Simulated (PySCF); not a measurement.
# How long does PBE0 take for CH3FMg?

CH3FMg has 6 atoms, and is taken here with a charge of +2 and with spin multiplicity 1. An NMR calculation at the PBE0/pcSseg-1 level (65 basis functions) finished in 1.7 s in PySCF, on 1 thread of an Arm Neoverse V1. Every run below took under ten seconds.

Neighbour distances: Mg–F 1.83 Å, C–F 1.57 Å, C–H 1.09 Å. NMR calculation, computed with PySCF 2.14.0 (with in-house routines). Settings: pcSseg-1 (65 functions); density fitting. PBE0 took 1.7 s on 1 thread of an Arm Neoverse V1. Result: mean C shielding 28.1 ppm, mean H shielding 23.06 ppm, HOMO–LUMO gap 6.17 eV.

The geometry is the same as above. Single point, computed with PySCF 2.14.0 (with in-house routines). Settings: def2-TZVP (112 functions); density fitting. ωB97X-D3(BJ) took 1.7 s on 1 thread of an Arm Neoverse V1. Result: energy −339.20212 hartree, HOMO–LUMO gap 10.90 eV.

Each time is the wall time of a single run on a shared host, where other jobs can slow it. Results belong to these settings; their convergence is not shown here.
